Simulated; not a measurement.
The cost of calculations on TiW2N3

The system is a crystal of composition TiW2N3. A run at the r²SCAN level (6 atoms, 12×12×12 k mesh) took 69 s, on 4 threads of an Intel Xeon Platinum 8488C (Sapphire Rapids). Every run below took under five minutes.

Cell: 6 atoms, space group R32, edges of 4.018 Å, angles of 76.4°, 10.02 Å³ per atom. Single points with forces and stress, run with an electronic-structure code. Settings: no spin polarisation. Each run used 4 threads of an Intel Xeon Platinum 8488C (Sapphire Rapids).

Method  Basis        k mesh    Gap (eV)  Pressure (GPa)  Largest force (eV/Å)  Wall time  Notes
PBE     PAW, 420 eV  6×6×6     none      −0.1            0.039                 2.2 s
r²SCAN  PAW, 500 eV  12×12×12  none      −4.9            0.018                 69 s       also bands on a path, DOS, Bader charges, populations and fields on a grid

No ratio is drawn from the two times, since the runs differ in settings.

The r²SCAN run was launched with:
    dft run input.yaml --threads 4 --pin off --max-ram 8192MiB --backend cpu --events-out ev --progress --plain --runs-dir out

Each time is the wall time of a single run on a shared host, where other jobs can slow it. The program was a development build of December 2026, and later builds may differ in speed. Results belong to these settings; their convergence is not shown here.
